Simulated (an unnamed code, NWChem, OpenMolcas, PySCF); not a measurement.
# How long does CCSD(T) take for AlH2O?

AlH2O has 4 atoms, and is taken here with a charge of +1 and with spin multiplicity 1.

Neighbour distances: Al–O 1.73 Å, Al–H 1.58 Å. Single points, computed with the unnamed code.

| Method | Basis | Energy (hartree) | Correlation energy (hartree) | HOMO–LUMO gap (eV) | Wall time | Hardware | Notes |
| --- | --- | --- | --- | --- | --- | --- | --- |
| BLYP | def2-TZVPP (101 functions) | −318.41333 | – | – | 6.3 s | 1 thread, Arm Neoverse V2 |  |
| PBE | def2-TZVPP (101 functions) | −318.18875 | – | – | 5.4 s | 1 thread, Arm Neoverse V2 |  |
| r²SCAN | def2-TZVPP (101 functions) | −318.32786 | – | 0.24 | 12 s | 1 thread, Arm Neoverse V2 |  |
| HF | def2-TZVPP (101 functions) | −317.48405 | – | 8.35 | 4.2 s | 1 thread, Arm Neoverse V2 |  |
| B3LYP | def2-TZVPP (101 functions) | −318.41678 | – | 2.27 | 5.1 s | 1 thread, Arm Neoverse V2 |  |
| HSE06 | def2-TZVPP (101 functions) | −318.17459 | – | 1.97 | 5.4 s | 1 thread, Arm Neoverse V2 |  |
| ωB97M-V | def2-TZVPP (101 functions) | −318.33438 | – | 6.72 | 32 s | 1 thread, Arm Neoverse V2 |  |
| B2PLYP | def2-TZVPP (101 functions) | −318.22243 | – | – | 7.8 s | 1 thread, Arm Neoverse V2 | 6 frozen orbitals |
| MP2 | def2-TZVPP (101 functions) | −317.74099 | −0.25693 | – | 6.6 s | 1 thread, Arm Neoverse V2 | 6 frozen orbitals |
| RPA@PBE0 | def2-TZVPP (101 functions) | −317.94933 | −0.51235 | – | 11 s | 1 thread, Arm Neoverse V2 | 6 frozen orbitals |
| CCSD(T) | STO-3G (16 functions) | −313.78318 | −0.11624 | – | 0.18 s | 1 thread, Arm Neoverse V1 | 6 frozen orbitals |
| full CI | STO-3G (16 functions) | −313.78821 | – | – | 0.74 s | 1 thread, Arm Neoverse V1 | 6 frozen orbitals |

No ratio to PBE/def2-TZVPP is drawn for the higher levels, because of different hardware or settings or searches for a lower state. The T1 diagnostic reaches 0.090, so coupled cluster is less dependable here than usual.

The geometry is the same as above. Single points, run with PySCF 2.14.0. Settings: STO-3G (16 functions). Each one ran with 1 thread of an Arm Neoverse V2.

| Method | Energy (hartree) | Correlation energy (hartree) | HOMO–LUMO gap (eV) | Notes |
| --- | --- | --- | --- | --- |
| r²SCAN | −314.44107 | – | 0.05 |  |
| B3LYP | −314.49682 | – | 2.39 |  |
| B2PLYP | −314.26975 | – | – | 6 frozen orbitals |
| MP2 | −313.72355 | −0.05660 | – | 6 frozen orbitals |
| CISD | −313.76751 | −0.10057 | – | 6 frozen orbitals |
| CCSD(T) | −313.78318 | −0.11624 | – | 6 frozen orbitals |

No ratio to r²SCAN is drawn for the higher levels, because of a very short run. MP2 gives 49 % of the correlation energy of CCSD(T). The T1 diagnostic reaches 0.090, so coupled cluster is less dependable here than usual.

The geometry is the same as above. Single points, computed with OpenMolcas 26.06. Settings: def2-TZVPP (101 functions). Each run used 1 thread of an Arm Neoverse V1.

| Method | Energy (hartree) | Correlation energy (hartree) | HOMO–LUMO gap (eV) | Notes |
| --- | --- | --- | --- | --- |
| PBE | −318.18875 | – | 0.27 |  |
| r²SCAN | −318.32786 | – | 0.24 |  |
| HF | −317.48405 | – | 8.35 |  |
| B3LYP | −318.41678 | – | 2.27 |  |
| B2PLYP | −318.22243 | – | – | 6 frozen orbitals |
| MP2 | −317.74099 | −0.25693 | – | 6 frozen orbitals |

The geometry is the same as above. Single points, computed with NWChem 7.3.0. Settings: def2-TZVPP (101 functions). Hardware for each run: 1 thread of an Intel Xeon at 2.3 GHz.

| Method | Energy (hartree) | Correlation energy (hartree) | HOMO–LUMO gap (eV) | Notes |
| --- | --- | --- | --- | --- |
| HF | −317.48405 | – | 8.35 |  |
| B3LYP | −318.41678 | – | 2.27 |  |
| MP2 | −317.74099 | −0.25693 | – | 6 frozen orbitals |
| CCSD(T) | −317.87066 | −0.38661 | – | 6 frozen orbitals |

No ratio to HF is drawn for B3LYP, MP2 or CCSD(T), since the runs differ in settings. MP2 gives 66 % of the correlation energy of CCSD(T).

The CCSD(T)/def2-TZVPP run was launched with `nwchem a.nw > a.out`.

Times are wall-clock times, each measured once on a host shared with other jobs, which makes it rough. The times of the unnamed code are those of a development build of December 2026. Unless noted, its times include a search for a lower state from other starts. Results belong to these settings; their convergence is not shown here.
